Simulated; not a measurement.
Timings for AlN2H5: PBE0 and CCSD(T)

AlN2H5 (SMILES [NH2][AlH][NH2]) has 8 atoms, and is taken here as neutral and with spin multiplicity 3, which need not be its ground state. A run at the CCSD(T)/def2-TZVP level (129 basis functions) needed 19 s, on 2 threads of an Intel Xeon 6975P-C (Granite Rapids).

Neighbour distances: Al–N 1.91 Å, Al–H 1.61 Å, N–H 1.02 Å. Single point, computed with an electronic-structure code. Settings: def2-TZVP (129 functions); unrestricted. CCSD(T) (7 frozen orbitals) took 19 s on 2 threads of an Intel Xeon 6975P-C (Granite Rapids). Result: energy −354.26768 hartree, correlation energy −0.53167 hartree.

Another geometry was used too. Neighbour distances: Al–N 1.78 Å, Al–H 1.58 Å, N–H 1.01 Å. Single point, computed with an electronic-structure code. Settings: def2-TZVPD (162 functions); unrestricted. PBE0 took 19 s on 2 threads of an Intel Xeon 6975P-C (Granite Rapids). Result: energy −354.62805 hartree.

The CCSD(T)/def2-TZVP run was launched with:
    dft run input.yaml --threads 2 --pin off --max-ram 5220MiB --events-out events.jsonl --progress --plain --runs-dir runs

Times are wall-clock times, each measured once on a shared host, where other jobs can slow it. The times of the program are those of a development build of December 2026. Unless noted, its times include a search for a lower state from other starts. Results belong to these settings; their convergence is not shown here.
